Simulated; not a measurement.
# Timings for Ir2Rh3: PBE and r²SCAN

The system is a crystal of composition Ir2Rh3. A run at the r²SCAN level (10 atoms, 18×18×2 k mesh) needed 2.3 min, on 4 threads of an Arm Neoverse V1.

Cell: 10 atoms, space group P6_3/mmc, edges of 2.735, 2.735 and 22.028 Å, angles of 90°, 90° and 120°, 14.27 Å³ per atom. Single points with forces and stress, run with an electronic-structure code. Settings: no spin polarisation.

| Method | Basis | k mesh | Gap (eV) | Pressure (GPa) | Largest force (eV/Å) | Wall time | Hardware | Notes |
| --- | --- | --- | --- | --- | --- | --- | --- | --- |
| PBE | PAW, 420 eV | 12×12×1 | none | 0.4 | 0.010 | 26 s | 1 thread, Intel Xeon at 2.5 GHz (Skylake/Cascade Lake) |  |
| r²SCAN | PAW, 500 eV | 18×18×2 | none | −6.7 | 0.048 | 2.3 min | 4 threads, Arm Neoverse V1 | also bands on a path, DOS, Bader charges, populations and fields on a grid |

No ratio is drawn from the two times, since the runs differ in hardware and settings.

The r²SCAN run was launched with `dft run input.yaml --threads 4 --pin off --max-ram 8192MiB --backend cpu --events-out ev --progress --plain --runs-dir out`.

Times are wall-clock times, each measured once on a host shared with other jobs, which makes it rough. The program was a development build of December 2026, and later builds may differ in speed. The results hold for the settings shown, and need not be converged.
